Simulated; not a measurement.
# The cost of calculations on C4H11AlS

C4H11AlS (SMILES CC[CH2][AlH][S]C) has 17 atoms, and is taken here as neutral and with spin multiplicity 1. A run at the CCSD(T)/def2-SVP level (147 basis functions) needed 23 s, on 4 threads of an Arm Neoverse V2. Every run below took under a minute.

Neighbour distances include: Al–S 2.19 Å, C–S 1.85 Å, Al–C 1.97 Å, C–C 1.53 to 1.54 Å. Single points, run with an electronic-structure code. Each one ran with 4 threads of an Arm Neoverse V2.

| Method | Basis | Energy (hartree) | Correlation energy (hartree) | Wall time | Notes |
| --- | --- | --- | --- | --- | --- |
| MP2 | def2-TZVPP (362 functions) | −798.40401 | −0.96254 | 8.4 s | 14 frozen orbitals |
| CCSD(T) | def2-SVP (147 functions) | −797.92970 | −0.88179 | 23 s | 14 frozen orbitals |

No ratio is drawn from the two times, since the runs differ in settings.

Another geometry was used too. Neighbour distances include: Al–S 2.21 Å, C–S 1.83 Å, Al–C 1.99 Å, C–C 1.52 to 1.54 Å. Single point, computed with an electronic-structure code. Settings: def2-SVP (147 functions); no search from other starts. r²SCAN-D4 took 2.1 s on 4 threads of an Arm Neoverse V2. Result: energy −799.22925 hartree.

The CCSD(T)/def2-SVP run was launched with `dft run input.yaml --threads 4 --pin off --max-ram 7830MiB --events-out events.jsonl --progress --plain --runs-dir runs`.

Times are wall-clock times, each measured once on a shared host, where other jobs can slow it. The program was a development build of December 2026, and later builds may differ in speed. Unless noted, its times include a search for a lower state from other starts. Results belong to these settings; their convergence is not shown here.
